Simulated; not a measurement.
C7H17GeN: results and run times by method

C7H17GeN has 26 atoms, and is taken here as neutral and with spin multiplicity 3, which need not be its ground state. A run at the PBE0-D4/def2-TZVP level (398 basis functions) finished in 60 s, on 4 threads of an Arm Neoverse V1. Every run below took under five minutes.

Neighbour distances include: Ge–N 1.85 Å, Ge–C 1.95 to 1.96 Å, C–N 1.45 Å, C–C 1.54 to 1.55 Å. Single points, computed with an electronic-structure code. Settings: def2-TZVP (398 functions); unrestricted; no search from other starts. Hardware for each run: 4 threads of an Arm Neoverse V1.

Method     Energy (hartree)  Wall time  Notes
PBE-D4     −2407.93771       21 s       started from an earlier run
r²SCAN-D4  −2408.47656       41 s       started from an earlier run
PBE0-D4    −2408.03343       60 s

No ratio to PBE-D4 is drawn for r²SCAN-D4 or PBE0-D4, because of different settings or a start from an earlier run.

The PBE0-D4 run was launched with:
    dft run in.yaml --threads 4 --pin off --events-out ev --progress --plain --max-ram 6963MiB

Each time is the wall time of a single run on a host shared with other jobs, which makes it rough. The times of the program are those of a development build of December 2026. Results belong to these settings; their convergence is not shown here.
